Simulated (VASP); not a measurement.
What PBEsol and r²SCAN cost for NiSb2

The system is a crystal of composition NiSb2. A run at the r²SCAN level (6 atoms, 3×3×5 k mesh) needed 2.7 min in VASP, with 1 MPI rank on an Intel Xeon (Emerald Rapids). Every run below took under five minutes.

Cell: 6 atoms, space group P4_2/mnm, edges of 5.584, 5.584 and 3.686 Å, angles of 90°, 19.16 Å³ per atom. Single points with forces and stress, computed with VASP 6.6.1. Settings: no spin polarisation.

Method       Basis                 k mesh  Gap (eV)  Pressure (GPa)  Largest force (eV/Å)  Wall time  Hardware                                                 Notes
PBEsol       PAW (Ni, Sb), 600 eV  3×3×5   none      17.1            0.870                 73 s       1 MPI rank, Intel Xeon Platinum 8481C (Sapphire Rapids)
RPBE-D3(BJ)  PAW (Ni, Sb), 600 eV  3×3×5   none      −4.4            0.876                 53 s       1 MPI rank, Intel Xeon Platinum 8481C (Sapphire Rapids)
r²SCAN       PAW (Ni, Sb), 660 eV  3×3×5   none      20.2            0.845                 2.7 min    1 MPI rank, Intel Xeon (Emerald Rapids)                  also fields on a grid
r²SCAN       PAW (Ni, Sb), 660 eV  5×5×7   none      19.8            0.728                 3.5 min    1 MPI rank, Intel Xeon

No ratio to PBEsol is drawn for r²SCAN (3×3×5 mesh) or r²SCAN (5×5×7 mesh), since the runs differ in hardware and settings. The forces show that the atoms are well away from equilibrium. The times of r²SCAN (3×3×5 mesh) and r²SCAN (5×5×7 mesh) include a first step with PBE, which took 41 s and 46 s.

Each step of the r²SCAN (3×3×5 mesh) run was launched with:
    mpirun -np 1 vasp_std > vasp.out

Times are wall-clock times, each measured once on a shared host, where other jobs can slow it. Results belong to these settings; their convergence is not shown here.
